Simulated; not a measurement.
# Timings for InGe127: r²SCAN and HSE06

The system is a supercell of composition InGe127 with a charge of −1 per cell. A run at the HSE06 level (128 atoms, 1×1×1 shifted k mesh) needed 4.0 min, on one NVIDIA GB200 GPU and 8 threads of an Arm Neoverse V2. Every run below took under five minutes.

Cell: 128 atoms, edges of 16.053 Å, angles of 60°, 22.85 Å³ per atom. Single points with forces, populations and analysis of states, run with an electronic-structure code. Settings: a 1×1×1 shifted k mesh; no spin polarisation; symmetry off. Each run used one NVIDIA GB200 GPU and 8 threads of an Arm Neoverse V2.

| Method | Basis | Gap (eV) | Largest force (eV/Å) | Wall time |
| --- | --- | --- | --- | --- |
| r²SCAN | PAW, 500 eV | 0.51 | 0.067 | 15 s |
| HSE06 | PAW, 420 eV | – | 0.056 | 4.0 min |

No cost ratio is given, since the runs differ in settings. At one k point in this cell, the results of HSE06 may be off.

The HSE06 run was launched with `dft run in.yaml --threads 8 --pin off --max-ram 118750MiB --runs-dir r --events-out ev --progress --plain --backend cuda --devices 0, --max-vram 170GiB`.

Each time is the wall time of a single run on a shared host, where other jobs can slow it. Other jobs may have used the GPU too. The program was a development build of December 2026, and later builds may differ in speed. Gaps lie between the cell's highest filled and lowest empty level on the k mesh. Results belong to these settings; their convergence is not shown here.
